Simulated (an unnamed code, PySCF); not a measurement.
# What r²SCAN and CCSD(T) cost for C6H5BrO

C6H5BrO (SMILES Oc1cccc(Br)c1) has 13 atoms, and is taken here as neutral and with spin multiplicity 1. A run at the CCSD(T)/def2-SVP level (155 basis functions) took 63 s in the unnamed code, on 4 threads of an Arm Neoverse V1.

Neighbour distances include: C–Br 1.89 Å, C–O 1.35 Å, C–C 1.39 to 1.40 Å, O–H 0.96 Å. Single points, run with the unnamed code. Hardware for each run: 4 threads of an Arm Neoverse V1.

| Method | Basis | Energy (hartree) | Correlation energy (hartree) | Wall time | Notes |
| --- | --- | --- | --- | --- | --- |
| MP2 | def2-TZVPP (335 functions) | −2878.96386 | −1.45507 | 14 s | 16 frozen orbitals |
| CCSD(T) | def2-SVP (155 functions) | −2878.12051 | −1.27151 | 63 s | 16 frozen orbitals |

No ratio is drawn from the two times, since the runs differ in settings.

Another geometry was used too. Neighbour distances include: C–Br 1.91 Å, C–O 1.35 Å, C–C 1.38 to 1.39 Å, O–H 0.97 Å. TDDFT calculation with polarisability, computed with PySCF 2.14.0 (with in-house routines). Settings: def2-SVPD (224 functions); density fitting; PBE0 (6 singlets and 2 triplets). Result: lowest singlet excitation 5.09 eV, HOMO–LUMO gap 6.17 eV.

Another geometry was used too. Neighbour distances include: C–Br 1.90 Å, C–O 1.35 Å, C–C 1.38 to 1.39 Å, O–H 0.97 Å. Single point, run with the unnamed code. Settings: def2-SVP (155 functions); no search from other starts. r²SCAN-D4 took 8.1 s on 2 threads of an Intel Xeon at 2.5 GHz (Skylake/Cascade Lake). Result: energy −2880.31338 hartree, HOMO–LUMO gap 4.67 eV.

The CCSD(T)/def2-SVP run was launched with `dft run input.yaml --threads 4 --pin off --max-ram 7830MiB --events-out events.jsonl --progress --plain --runs-dir runs`.

Each time is the wall time of a single run on a host shared with other jobs, which makes it rough. The times of the unnamed code are those of a development build of December 2026. Unless noted, its times include a search for a lower state from other starts. Results belong to these settings; their convergence is not shown here.
